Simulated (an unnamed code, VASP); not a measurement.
# Cd2P3I at 2 levels of theory: results, times and hardware

The system is a crystal of composition Cd2P3I. A relaxation of cell and atoms at the r²SCAN+rVV10 level (6 atoms, 6×6×4 k mesh) finished in 37 min in VASP, with 1 MPI rank on an Intel Xeon.

Starting cell: 6 atoms, space group P-6m2, edges of 4.553, 4.553 and 6.974 Å, angles of 90°, 90° and 120°, 20.86 Å³ per atom. Relaxation of cell and atoms, computed with VASP 6.6.1. Settings: plane waves to 550 eV with PAW (Cd, I, P); a 6×6×4 k mesh; no spin polarisation. r²SCAN+rVV10 took 37 min with 1 MPI rank on an Intel Xeon. Result: relaxed volume 21.64 Å³/atom, no gap.

The time of r²SCAN+rVV10 includes a first relaxation with PBE, which took 6.8 min.

Starting cell: 12 atoms, space group P1, edges of 4.536, 9.169 and 6.968 Å, angles of 90.2°, 90.4° and 120°, 20.90 Å³ per atom. Relaxation of cell and atoms, computed with the unnamed code. Settings: plane waves to 420 eV with PAW; a 4×4×4 k mesh; no spin polarisation; PBEsol. Result: relaxed volume 24.56 Å³/atom, no gap.

Each step of the r²SCAN+rVV10 run was launched with `mpirun -np 1 vasp_std > vasp.out`.

Each time is the wall time of a single run on a shared host, where other jobs can slow it. The results hold for the settings shown, and need not be converged.
